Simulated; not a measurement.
What r²SCAN and HSE06 cost for Ca31NbF64

The system is a supercell of composition Ca31NbF64. A run at the HSE06 level (96 atoms, 1×1×1 shifted k mesh) took 66 s, on one NVIDIA GB200 GPU and 8 threads of an Arm Neoverse V2. Every run below took under five minutes.

Cell: 96 atoms, edges of 10.843 Å, angles of 90°, 13.28 Å³ per atom. Single points with forces, populations and analysis of states, computed with an electronic-structure code. Settings: a 1×1×1 shifted k mesh; spin-polarised; symmetry off. Hardware for each run: one NVIDIA GB200 GPU and 8 threads of an Arm Neoverse V2.

Method  Basis        Gap (eV)  Largest force (eV/Å)  Net moment (μB)  Wall time
r²SCAN  PAW, 500 eV  0.73      0.131                 1.00             38 s
HSE06   PAW, 420 eV  2.08      0.116                 1.00             66 s

No cost ratio is given, since the runs differ in settings.

The HSE06 run was launched with:
    dft run in.yaml --threads 8 --pin off --max-ram 118750MiB --runs-dir r --events-out ev --progress --plain --backend cuda --devices 0, --max-vram 170GiB

Each time is the wall time of a single run on a host shared with other jobs, which makes it rough. Other jobs may have used the GPU too. The times of the program are those of a development build of December 2026. With spin, its times can include a search for a lower state. Gaps lie between the cell's highest filled and lowest empty level on the k mesh. The results hold for the settings shown, and need not be converged.
